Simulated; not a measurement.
# How long does HSE06 take for YW23Se47?

The system is a supercell of composition YW23Se47. A run at the HSE06 level (71 atoms, 1×1×1 shifted k mesh) needed 2.1 min, on one NVIDIA H100 GPU and 4 threads of an AMD EPYC 7R13 (Zen 3). Every run below took under five minutes.

Cell: 71 atoms, edges of 11.258, 11.258 and 12.826 Å, angles of 90°, 90° and 120°, 19.83 Å³ per atom. Single points with forces, run with an electronic-structure code. Settings: a 1×1×1 shifted k mesh; spin-polarised; total moment held. Each run used one NVIDIA H100 GPU and 4 threads of an AMD EPYC 7R13 (Zen 3).
- r²SCAN (plane waves to 500 eV with PAW (an earlier set)): 27 s; gap 0.43 eV, largest force 0.390 eV/Å, net moment 1.00 μB
- HSE06 (plane waves to 420 eV with PAW (an earlier set)): 2.1 min; largest force 0.595 eV/Å

No cost ratio is given, since the runs differ in settings. At one k point in this cell, the results of HSE06 may be off.

Each time is the wall time of a single run on a host shared with other jobs, which makes it rough. Other jobs may have used the GPU too. The program was a development build of December 2026, and later builds may differ in speed. With spin, its times can include a search for a lower state. Gaps lie between the cell's highest filled and lowest empty level on the k mesh. Some runs may not have reached the lowest state. The results hold for the settings shown, and need not be converged.
